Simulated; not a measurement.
# What PBE and PBE0 cost for In2As3

In2As3 has 5 atoms, and is taken here with a charge of +1 and with spin multiplicity 1. A run at the PBE0-D4/def2-TZVP level (244 basis functions) took 8.0 s, on 4 threads of an Arm Neoverse V2.

Neighbour distances: In–As 2.86 Å, As–As 2.40 to 2.57 Å. Single points, run with an electronic-structure code. Settings: def2-TZVP (244 functions); no search from other starts; core potential. Each run used 4 threads of an Arm Neoverse V2.
- PBE-D4 (started from an earlier run): 3.8 s; energy −7086.84569 hartree, HOMO–LUMO gap 0.93 eV
- r²SCAN-D4 (started from an earlier run): 8.5 s; energy −7087.92700 hartree, HOMO–LUMO gap 1.07 eV
- PBE0-D4: 8.0 s; energy −7087.00931 hartree, HOMO–LUMO gap 2.25 eV

No ratio to PBE-D4 is drawn for r²SCAN-D4 or PBE0-D4, because of different settings or a start from an earlier run.

The PBE0-D4 run was launched with `dft run in.yaml --threads 4 --pin off --events-out ev --progress --plain --max-ram 8704MiB`.

Times are wall-clock times, each measured once on a host shared with other jobs, which makes it rough. The program was a development build of December 2026, and later builds may differ in speed. Results belong to these settings; their convergence is not shown here.
